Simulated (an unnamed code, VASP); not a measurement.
# How long does G₀W₀@PBE take for MgHgSe2?

The system is a crystal of composition MgHgSe2. A run at the G₀W₀@PBE level (4 atoms, 4×4×2 k mesh) needed 31 min in VASP, with 1 MPI rank on an AMD EPYC (Zen 5).

Cell: 4 atoms, space group P-4m2, edges of 4.314, 4.314 and 5.985 Å, angles of 90°, 27.85 Å³ per atom. Single points, computed with VASP 6.6.1. Settings: no spin polarisation.

| Method | Basis | k mesh | Gap (eV) | Pressure (GPa) | Largest force (eV/Å) | Wall time | Hardware | Notes |
| --- | --- | --- | --- | --- | --- | --- | --- | --- |
| PBE | PAW (Hg, Mg, Se), 520 eV | 6×6×4 | 0.63 | 1.5 | 0.081 | 90 s | 1 MPI rank, Intel Xeon Platinum 8259CL (Cascade Lake) | also forces and stress |
| r²SCAN | PAW (Hg, Mg, Se), 520 eV | 6×6×4 | 1.02 | 0.0 | 0.052 | 5.6 min | 1 MPI rank, Intel Xeon Platinum 8259CL (Cascade Lake) | also forces and stress |
| HSE06 | PAW (Hg, Mg, Se), 520 eV | 4×4×2 | 1.48 | 0.0 | 0.012 | 23 min | 1 MPI rank, Intel Xeon Platinum 8259CL (Cascade Lake) | also forces and stress |
| PBE0 | PAW (Hg, Mg, Se), 520 eV | 4×4×4 | 2.14 | −0.1 | 0.020 | 1.7 h | 1 MPI rank, Intel Xeon Platinum 8259CL (Cascade Lake) | also forces and stress |
| G₀W₀@PBE | PAW (Hg_sv_GW, Mg_GW, Se_GW), 500 eV | 4×4×2 | 1.28 | – | – | 31 min | 1 MPI rank, AMD EPYC (Zen 5) | 349 bands; screening to 120 eV; PRECFOCK = Fast |
| G₀W₀@PBEsol | PAW (Hg_sv_GW, Mg_GW, Se_GW), 500 eV | 4×4×2 | 1.15 | – | – | 14 min | 1 MPI rank, AMD EPYC (Zen 5) | 80 bands; screening to 100 eV; PRECFOCK = Fast |
| G₀W₀@r²SCAN | PAW (Hg_sv_GW, Mg_GW, Se_GW), 500 eV | 4×4×2 | 1.61 | – | – | 45 min | 1 MPI rank, AMD EPYC 9R45 (Zen 5) | 435 bands; screening to 140 eV; PRECFOCK = Fast |

No ratio to PBE is drawn for the higher levels, because of different hardware or settings or possibly different loads on the hosts. From PBE to r²SCAN the gap goes from 0.63 to 1.02 eV. The 1.28 eV of G₀W₀@PBE is a quasiparticle gap; its starting point has 0.61 eV. The times of r²SCAN, HSE06 and PBE0 include a first step with PBE, which took 82 s, 20 s and 29 s. Of the 45 min for G₀W₀@r²SCAN, the GW step itself took 31 min.

The cell is the same as above. Single points, run with the unnamed code. Settings: no spin polarisation.

| Method | Basis | k mesh | Gap (eV) | Pressure (GPa) | Largest force (eV/Å) | Notes |
| --- | --- | --- | --- | --- | --- | --- |
| PBE | PAW, 420 eV | 6×6×4 | 0.63 | 1.4 | 0.044 | also forces, stress, bands on a path and fields on a grid |
| r²SCAN | PAW, 500 eV | 6×6×4 | 1.03 | 0.0 | 0.001 | also forces, stress and bands on a path |
| HSE06 | PAW, 420 eV | 4×4×2 | 1.48 | 0.0 | 0.055 | also forces, stress and bands on a path |
| G₀W₀@PBE | PAW, 420 eV | 4×4×2 | 1.20 | – | – | 418 empty bands; screening to 140 eV; contour deformation |

No ratio to PBE is drawn for r²SCAN, HSE06 or G₀W₀@PBE, since the runs differ in hardware or settings. The 1.20 eV of G₀W₀@PBE is a quasiparticle gap; its starting point has 0.62 eV.

Starting cell: 4 atoms, space group P-4m2, edges of 4.354, 4.354 and 6.056 Å, angles of 90°, 28.70 Å³ per atom. Relaxation of cell and atoms, run with VASP 6.6.1. Settings: plane waves to 660 eV with PAW (Hg, Mg, Se); a 6×6×4 k mesh; no spin polarisation. r²SCAN took 21 min with 1 MPI rank on an Intel Xeon (Emerald Rapids). Result: relaxed volume 27.84 Å³/atom, gap 1.02 eV.

The time of r²SCAN includes a first relaxation with PBE, which took 6.0 min.

Each step of the G₀W₀@PBE (VASP) run was launched with `mpirun -np 1 vasp_std > vasp.out`.

Each time is the wall time of a single run on a shared host, where other jobs can slow it. Gaps are read on the k mesh, which can miss the band edges. Results belong to these settings; their convergence is not shown here.
